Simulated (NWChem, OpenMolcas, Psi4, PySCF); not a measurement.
Si2NH6Cl at 11 levels of theory: results, times and hardware

Si2NH6Cl (SMILES N[SiH]([SiH3])Cl) has 10 atoms, and is taken here as neutral and with spin multiplicity 1. A run at the CCSD(T)/6-31G* level (80 basis functions) needed 25 s in Psi4, on 1 thread of an Intel Xeon Platinum 8259CL (Cascade Lake).

Neighbour distances include: Si–Cl 2.08 Å, Si–Si 2.34 Å, Si–N 1.71 Å, Si–H 1.48 to 1.49 Å. Single points, computed with Psi4 1.11. Settings: 6-31G* (80 functions).

Method   Energy (hartree)  Correlation energy (hartree)  HOMO–LUMO gap (eV)  Dipole (D)  Wall time  Hardware                                               Notes
PBE      −1096.98236       –                             5.74                2.35        17 s       1 thread, Intel Xeon 6975P-C (Granite Rapids)          also forces
r²SCAN   −1097.43697       –                             6.40                2.38        26 s       1 thread, Intel Xeon 6975P-C (Granite Rapids)
HF       −1095.32360       –                             14.10               2.37        11 s       1 thread, Intel Xeon Platinum 8259CL (Cascade Lake)    also forces
B3LYP    −1097.60884       –                             7.52                2.32        11 s       1 thread, AMD EPYC 9R45 (Zen 5)
HSE06    −1097.14538       –                             7.19                2.35        50 s       1 thread, Intel Xeon Platinum 8375C (Ice Lake)
PBE0     −1097.09240       –                             7.97                2.36        14 s       1 thread, AMD EPYC 9R45 (Zen 5)                        also forces
B2PLYP   −1097.06797       –                             –                   –           14 s       1 thread, Intel Xeon Platinum 8488C (Sapphire Rapids)  16 frozen orbitals; density fitting for correlation
MP2      −1095.76974       −0.44613                      –                   –           8.7 s      1 thread, Intel Xeon Platinum 8259CL (Cascade Lake)    16 frozen orbitals
MP3      −1095.81356       −0.48996                      –                   –           4.5 s      1 thread, AMD EPYC 9R45 (Zen 5)                        16 frozen orbitals
CCSD     −1095.82405       −0.50045                      –                   –           20 s       1 thread, Intel Xeon Platinum 8259CL (Cascade Lake)    16 frozen orbitals
CCSD(T)  −1095.83610       −0.51250                      –                   –           25 s       1 thread, Intel Xeon Platinum 8259CL (Cascade Lake)    16 frozen orbitals

On like hardware and at like settings, CCSD(T) took about 2.9 times as long as MP2. No ratio to MP2 is drawn for MP3, since the runs differ in hardware. MP2 gives 87 % of the correlation energy of CCSD(T).

The geometry is the same as above. Single points, computed with PySCF 2.14.0. Settings: 6-31G* (80 functions). Each run used 1 thread of an Arm Neoverse V1.

Method   Energy (hartree)  Correlation energy (hartree)  HOMO–LUMO gap (eV)  Dipole (D)  Notes
PBE      −1096.98236       –                             5.74                2.35
r²SCAN   −1097.43707       –                             6.40                2.38
PBE0     −1097.09240       –                             7.97                2.36
B2PLYP   −1097.06804       –                             –                   –           16 frozen orbitals
CCSD(T)  −1095.83610       −0.51250                      –                   –           16 frozen orbitals

The geometry is the same as above. Single points, computed with OpenMolcas 26.06. Settings: 6-31G* (80 functions). Hardware for each run: 1 thread of an AMD EPYC 7R43 (Zen 3).

Method   Energy (hartree)  Correlation energy (hartree)  HOMO–LUMO gap (eV)  Dipole (D)  Notes
PBE      −1096.98236       –                             5.74                2.35        also forces
r²SCAN   −1097.43709       –                             6.40                2.38        also forces
HF       −1095.32360       –                             14.10               2.37        also forces
B3LYP    −1097.60884       –                             7.52                2.32        also forces
B2PLYP   −1097.06804       –                             –                   –           16 frozen orbitals
MP2      −1095.76974       −0.44613                      –                   –           16 frozen orbitals
CCSD(T)  −1095.83610       −0.51250                      –                   –           16 frozen orbitals

MP2 gives 87 % of the correlation energy of CCSD(T).

The geometry is the same as above. Single points, run with NWChem 7.3.0. Settings: 6-31G* (80 functions). Each run used 1 thread of an Intel Xeon Platinum 8175M (Skylake).

Method   Energy (hartree)  Correlation energy (hartree)  HOMO–LUMO gap (eV)  Dipole (D)  Notes
PBE      −1096.98236       –                             –                   2.35        also forces
HF       −1095.32360       –                             14.10               2.37        also forces
B3LYP    −1097.60884       –                             7.52                2.32        also forces
MP2      −1095.76974       −0.44613                      –                   –           16 frozen orbitals; also forces
CCSD(T)  −1095.83610       −0.51250                      –                   –           16 frozen orbitals

MP2 gives 87 % of the correlation energy of CCSD(T).

The CCSD(T) (Psi4) run was launched with:
    python calc.py

Times are wall-clock times, each measured once on a host shared with other jobs, which makes it rough. The results hold for the settings shown, and need not be converged.
